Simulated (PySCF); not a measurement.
# Timings for C6H13N: KT3, PBE0 and more

C6H13N (SMILES CC1CCCNC1) has 20 atoms, and is taken here as neutral and with spin multiplicity 1. A TDDFT calculation at the PBE0/def2-SVPD level (244 basis functions) needed 38 s in PySCF, on 1 thread of an Intel Xeon Platinum 8488C (Sapphire Rapids). Every run below took under a minute.

Neighbour distances: C–N 1.45 Å, C–C 1.52 to 1.54 Å, N–H 1.02 Å, C–H 1.09 to 1.10 Å. TDDFT calculations with polarisability, computed with PySCF 2.14.0 (with in-house routines). Settings: density fitting. Each one ran with 1 thread of an Intel Xeon Platinum 8488C (Sapphire Rapids).
- KT3 (pcSseg-1, 184 functions; 3 singlets and 5 triplets): 33 s; lowest singlet excitation 5.39 eV, HOMO–LUMO gap 5.33 eV
- PBE0 (def2-SVPD, 244 functions; 6 singlets and 2 triplets): 38 s; lowest singlet excitation 5.76 eV, HOMO–LUMO gap 6.95 eV
- X3LYP (6-31G-J, 136 functions; 3 singlets; Tamm–Dancoff): 13 s; lowest singlet excitation 6.53 eV, HOMO–LUMO gap 7.77 eV

No ratio to KT3/pcSseg-1 is drawn for PBE0/def2-SVPD or X3LYP/6-31G-J, since the runs differ in settings.

Each time is the wall time of a single run on a shared host, where other jobs can slow it. The results hold for the settings shown, and need not be converged.
